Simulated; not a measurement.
# How long does CCSD(T) take for C3H4N?

C3H4N has 8 atoms, and is taken here with a charge of +1 and with spin multiplicity 1. A run at the CCSD(T)/def2-TZVPP level (180 basis functions) took 40 s, on 2 threads of an Arm Neoverse V2. Every run below took under a minute.

Neighbour distances: C–N 1.49 Å, C–C 1.22 to 1.35 Å, N–H 1.03 Å, C–H 1.07 Å. Single points, computed with an electronic-structure code. Settings: def2-TZVPP (180 functions). Each one ran with 2 threads of an Arm Neoverse V2.

| Method | Energy (hartree) | Correlation energy (hartree) | HOMO–LUMO gap (eV) | Wall time | Notes |
| --- | --- | --- | --- | --- | --- |
| PBE-D4 | −170.86651 | – | – | 1.8 s |  |
| r²SCAN-D4 | −170.97611 | – | – | 3.7 s |  |
| B3LYP-D4 | −171.09118 | – | – | 2.7 s |  |
| PBE0-D4 | −170.87021 | – | 3.21 | 2.3 s |  |
| ωB97M-V | −171.00880 | – | – | 7.5 s |  |
| CCSD(T) | −170.71400 | −0.69761 | – | 40 s | 4 frozen orbitals |

On like hardware and at like settings, r²SCAN-D4 took about 2.1 times as long as PBE-D4, ωB97M-V about 4.3 times and CCSD(T) about 23 times.

The CCSD(T) run was launched with `dft run in.yaml --threads 2 --pin off --events-out ev --progress --plain --max-ram 4352MiB`.

Each time is the wall time of a single run on a host shared with other jobs, which makes it rough. The times of the program are those of a development build of December 2026. Unless noted, its times include a search for a lower state from other starts. Results belong to these settings; their convergence is not shown here.
